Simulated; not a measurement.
# What PBE and CCSD(T) cost for CH3AlOSi

CH3AlOSi has 7 atoms, and is taken here as neutral and with spin multiplicity 1. A run at the CCSD(T)/def2-TZVPP level (188 basis functions) needed 28 s, on 2 threads of an Arm Neoverse V2. Every run below took under a minute.

Neighbour distances include: Al–Si 2.31 Å, Al–O 1.69 Å, Si–C 1.81 Å, Al–C 2.15 Å. Single points, run with an electronic-structure code. Settings: def2-TZVPP (188 functions). Each run used 2 threads of an Arm Neoverse V2.

| Method | Energy (hartree) | Correlation energy (hartree) | HOMO–LUMO gap (eV) | Wall time | Notes |
| --- | --- | --- | --- | --- | --- |
| PBE-D4 | −646.69518 | – | – | 1.8 s |  |
| r²SCAN-D4 | −646.98766 | – | – | 3.5 s |  |
| B3LYP-D4 | −647.15252 | – | – | 2.1 s |  |
| PBE0-D4 | −646.74009 | – | 4.84 | 2.2 s |  |
| ωB97M-V | −647.02773 | – | – | 7.5 s |  |
| CCSD(T) | −646.00226 | −0.64711 | – | 28 s | 12 frozen orbitals |

On like hardware and at like settings, r²SCAN-D4 took about 2.0 times as long as PBE-D4, ωB97M-V about 4.3 times and CCSD(T) about 16 times.

The CCSD(T) run was launched with `dft run in.yaml --threads 2 --pin off --events-out ev --progress --plain --max-ram 4352MiB`.

Times are wall-clock times, each measured once on a shared host, where other jobs can slow it. The program was a development build of December 2026, and later builds may differ in speed. Unless noted, its times include a search for a lower state from other starts. Results belong to these settings; their convergence is not shown here.
